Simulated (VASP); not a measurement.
# Timings for Pt4Al8: PBE and r²SCAN

The system is a slab of composition Pt4Al8. A run at the r²SCAN level (12 atoms, 5×5×1 shifted k mesh) took 17 min in VASP, with 1 MPI rank on an Intel Xeon Platinum 8259CL (Cascade Lake).

Cell: 12 atoms, edges of 4.179, 4.179 and 30.343 Å, angles of 90°. Single point with forces and stress, run with VASP 6.6.1. Settings: plane waves to 520 eV with PAW (Al, Pt); a 14×14×1 k mesh; no spin polarisation. PBE took 52 min with 1 MPI rank on an Intel Xeon Platinum 8259CL (Cascade Lake). Result: no gap, largest force 0.945 eV/Å.

The forces show that the atoms are well away from equilibrium.

Another structure of this composition: 12 atoms, edges of 4.238, 4.266 and 23.918 Å, angles of 90°, 90° and 59.5°. Single point with forces and stress, computed with VASP 6.6.1. Settings: plane waves to 440 eV with PAW (Al, Pt); a 5×5×1 shifted k mesh; no spin polarisation. r²SCAN took 17 min with 1 MPI rank on an Intel Xeon Platinum 8259CL (Cascade Lake). Result: no gap, largest force 2.498 eV/Å.

The forces show that the atoms are well away from equilibrium. The time of r²SCAN includes a first step with PBE, which took 5.6 min.

Each step of the r²SCAN run was launched with `mpirun -np 1 vasp_std > vasp.out`.

Times are wall-clock times, each measured once on a host shared with other jobs, which makes it rough. The results hold for the settings shown, and need not be converged.
